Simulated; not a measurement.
# Ta4N4 at 3 levels of theory: results, times and hardware

Ta4N4 has 8 atoms, and is taken here with a charge of +1 and with spin multiplicity 2. A run at the PBE0-D4/def2-TZVP level (284 basis functions) finished in 45 s, on 4 threads of an Arm Neoverse V1.

Neighbour distances: Ta–Ta 2.59 to 3.07 Å, Ta–N 1.85 to 2.27 Å. Single points, computed with an electronic-structure code. Settings: def2-TZVP (284 functions); unrestricted; no search from other starts; core potential. Each one ran with 4 threads of an Arm Neoverse V1.
- PBE-D4 (started from an earlier run): 16 s; energy −447.01257 hartree
- r²SCAN-D4 (started from an earlier run): 44 s; energy −447.09013 hartree
- PBE0-D4: 45 s; energy −446.77368 hartree

No ratio to PBE-D4 is drawn for r²SCAN-D4 or PBE0-D4, because of different settings or a start from an earlier run.

The PBE0-D4 run was launched with `dft run in.yaml --threads 4 --pin off --events-out ev --progress --plain --max-ram 4787MiB`.

Each time is the wall time of a single run on a shared host, where other jobs can slow it. The times of the program are those of a development build of December 2026. Results belong to these settings; their convergence is not shown here.
